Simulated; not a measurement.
# CH5OSi: results and run times by method

CH5OSi (SMILES C[SiH2][O]) has 8 atoms, and is taken here as neutral and with spin multiplicity 2. A geometry optimisation at the PBE0/6-31G* level (59 basis functions) finished in 53 s, on 1 thread of an Arm Neoverse V2. Every run below took under five minutes.

Neighbour distances at the start: Si–O 1.69 Å, Si–C 1.80 Å, Si–H 1.44 to 1.48 Å, C–H 1.12 to 1.14 Å. Geometry optimisations, run with an electronic-structure code. Settings: unrestricted.

| Method | Basis | Energy (hartree) | Dipole (D) | Wall time | Hardware |
| --- | --- | --- | --- | --- | --- |
| PBE-D4 | def2-SVP (71 functions) | −405.31341 | 2.29 | 95 s | 1 thread, Intel Xeon at 2.5 GHz (Skylake/Cascade Lake) |
| PBE0 | 6-31G* (59 functions) | −405.51211 | 2.21 | 53 s | 1 thread, Arm Neoverse V2 |

No cost ratio is given, since the runs differ in hardware and settings.

Another geometry was used too. Neighbour distances: Si–O 1.53 Å, Si–C 2.03 Å, Si–H 1.47 Å, C–H 1.08 Å. Single point, computed with an electronic-structure code. Settings: def2-SVP (71 functions); unrestricted; no search from other starts. r²SCAN-D4 took 3.6 s on 1 thread of an Intel Xeon Platinum 8259CL (Cascade Lake). Result: energy −405.49635 hartree.

The PBE0/6-31G* run was launched with `dft run input.yaml --threads 1 --pin off --max-ram 2048MiB --backend cpu --events-out ev --progress --plain --runs-dir out`.

Each time is the wall time of a single run on a host shared with other jobs, which makes it rough. The program was a development build of December 2026, and later builds may differ in speed. Unless noted, its times include a search for a lower state from other starts. The results hold for the settings shown, and need not be converged.
